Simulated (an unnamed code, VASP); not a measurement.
# Timings for Ca4Y4N4O4: PBE, HSE06 and more

The system is an interface cell of composition Ca4Y4N4O4. A run at the HSE06 level (16 atoms, 6×6×1 k mesh) finished in 16 s in the unnamed code, on one NVIDIA H100 GPU and 2 threads of an AMD EPYC 7R13 (Zen 3).

Cell: 16 atoms, edges of 3.469, 3.469 and 19.372 Å, angles of 90°. Single points, computed with the unnamed code. Settings: no spin polarisation. Each run used one NVIDIA H100 GPU and 2 threads of an AMD EPYC 7R13 (Zen 3).

| Method | Basis | k mesh | Gap (eV) | Largest force (eV/Å) | Wall time | Notes |
| --- | --- | --- | --- | --- | --- | --- |
| r²SCAN | PAW (an earlier set), 500 eV | 8×8×2 | 0.82 | 0.044 | 3.9 s | also forces |
| HSE06 | PAW (an earlier set), 420 eV | 6×6×1 | 1.36 | – | 16 s |  |

No cost ratio is given, since the runs differ in settings.

Another structure of this composition: 16 atoms, edges of 3.416, 3.416 and 19.497 Å, angles of 90°. Single points with forces, stress and fields on a grid, run with VASP 6.6.1. Settings: an 8×8×2 k mesh; no spin polarisation.

| Method | Basis | Gap (eV) | Largest force (eV/Å) | Hardware |
| --- | --- | --- | --- | --- |
| PBE | PAW (Ca_sv, N, O, Y_sv), 520 eV | 0.39 | 0.023 | 1 MPI rank, Intel Xeon |
| r²SCAN | PAW (Ca_sv, N, O, Y_sv), 580 eV | 0.79 | 0.041 | 1 MPI rank, AMD EPYC (Zen 5) |

Each step of the r²SCAN (VASP) run was launched with `mpirun -np 1 vasp_std > vasp.out`.

Times are wall-clock times, each measured once on a shared host, where other jobs can slow it. Other jobs may have used the GPU too. The unnamed code was a development build of December 2026, and later builds may differ in speed. Gaps lie between the cell's highest filled and lowest empty level on the k mesh. The results hold for the settings shown, and need not be converged.
